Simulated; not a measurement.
# What PBE and r²SCAN cost for SiO2

The system is a periodic cell of composition SiO2. A run at the r²SCAN level (72 atoms, 1×1×1 shifted k mesh) finished in 5.1 s, on one NVIDIA GB300 GPU and 8 threads of an Arm Neoverse V2. Every run below took under ten seconds.

Cell: 72 atoms, space group P1, edges of 9.902, 9.902 and 10.886 Å, angles of 90°, 90° and 120°, 12.84 Å³ per atom. Single points with forces, populations and analysis of states, computed with an electronic-structure code. Settings: a 1×1×1 shifted k mesh; no spin polarisation; symmetry off. Each run used one NVIDIA GB300 GPU and 8 threads of an Arm Neoverse V2.

| Method | Basis | Gap (eV) | Largest force (eV/Å) | Wall time |
| --- | --- | --- | --- | --- |
| PBE | PAW, 420 eV | 6.03 | 7.817 | 3.5 s |
| r²SCAN | PAW, 500 eV | 6.69 | 7.745 | 5.1 s |

No cost ratio is given, since the runs differ in settings. The forces show that the atoms are well away from equilibrium.

Each time is the wall time of a single run on a shared host, where other jobs can slow it. Other jobs may have used the GPU too. The program was a development build of December 2026, and later builds may differ in speed. Gaps are read on the k mesh, which can miss the band edges. The 1×1×1 mesh is coarse, and a denser one would cost more. Results belong to these settings; their convergence is not shown here.
